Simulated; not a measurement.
# The cost of calculations on KGaO2

The system is a crystal of composition KGaO2. A run at the G₀W₀@PBE level (4 atoms, 6×6×6 k mesh) needed 21 min, on 2 threads of an Intel Xeon Platinum 8488C (Sapphire Rapids).

Cell: 4 atoms, space group R-3m, edges of 6.256 Å, angles of 28.2°, 12.06 Å³ per atom. Single points, run with an electronic-structure code. Settings: no spin polarisation.
- PBE (plane waves to 420 eV with PAW; 8×8×8 mesh; also fields on a grid and optical spectra): 52 s on 4 threads of an Intel Xeon Platinum 8375C (Ice Lake); gap 3.40 eV
- r²SCAN (plane waves to 500 eV with PAW; 8×8×8 mesh; also optical spectra): 77 s on 4 threads of an Intel Xeon Platinum 8375C (Ice Lake); gap 4.05 eV
- HSE06 (plane waves to 420 eV with PAW; 6×6×6 mesh; also forces, stress, bands on a path and fields on a grid): 98 s on 4 threads of an Intel Xeon Platinum 8375C (Ice Lake); gap 5.01 eV, pressure 0.1 GPa, largest force 0.069 eV/Å
- G₀W₀@HSE06 (plane waves to 420 eV with PAW; 6×6×6 mesh; 181 empty bands; screening to 140 eV; contour deformation): 9.9 min on 2 threads of an Intel Xeon Platinum 8488C (Sapphire Rapids); gap 5.88 eV
- G₀W₀@LDA (plane waves to 420 eV with PAW; 6×6×6 mesh; 181 empty bands; screening to 140 eV; contour deformation): 7.3 min on 2 threads of an Intel Xeon Platinum 8488C (Sapphire Rapids); gap 5.12 eV
- G₀W₀@PBE (plane waves to 420 eV with PAW; 6×6×6 mesh; 333 empty bands; screening to 210 eV; contour deformation): 21 min on 2 threads of an Intel Xeon Platinum 8488C (Sapphire Rapids); gap 5.13 eV

No ratio to PBE is drawn for the higher levels, since the runs differ in hardware or settings. The 5.88 eV of G₀W₀@HSE06 is a quasiparticle gap; its starting point has 5.01 eV.

The G₀W₀@PBE run was launched with `dft run input.yaml --threads 2 --pin off --max-ram 3686MiB --backend cpu --events-out ev --progress --plain --runs-dir out`.

Times are wall-clock times, each measured once on a shared host, where other jobs can slow it. The program was a development build of December 2026, and later builds may differ in speed. Gaps are read on the k mesh, which can miss the band edges. Results belong to these settings; their convergence is not shown here.
